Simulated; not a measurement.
# Timings for SnNH4: PBE, CCSD(T) and more

SnNH4 has 6 atoms, and is taken here with a charge of −1 and with spin multiplicity 1. A run at the CCSD(T)/def2-TZVPPD level (161 basis functions) took 30 s, on 2 threads of an Arm Neoverse V2. Every run below took under a minute.

Neighbour distances: Sn–N 1.97 Å, Sn–H 1.74 to 1.78 Å, N–H 1.03 Å. Single points, computed with an electronic-structure code. Settings: def2-TZVPPD (161 functions); core potential. Hardware for each run: 2 threads of an Arm Neoverse V2.
- PBE-D4: 1.3 s; energy −271.37480 hartree
- r²SCAN-D4: 2.4 s; energy −271.49251 hartree
- B3LYP-D4: 1.8 s; energy −271.53290 hartree
- PBE0-D4: 1.6 s; energy −271.38190 hartree, HOMO–LUMO gap 4.11 eV
- ωB97M-V: 6.0 s; energy −271.36017 hartree
- CCSD(T) (5 frozen orbitals): 30 s; energy −270.69840 hartree, correlation energy −0.61890 hartree

At the same numerical settings on the same kind of machine, r²SCAN-D4 took about 1.8 times as long as PBE-D4, ωB97M-V about 4.6 times and CCSD(T) about 23 times.

The CCSD(T) run was launched with `dft run in.yaml --threads 2 --pin off --events-out ev --progress --plain --max-ram 4352MiB`.

Times are wall-clock times, each measured once on a host shared with other jobs, which makes it rough. The program was a development build of December 2026, and later builds may differ in speed. Unless noted, its times include a search for a lower state from other starts. Results belong to these settings; their convergence is not shown here.
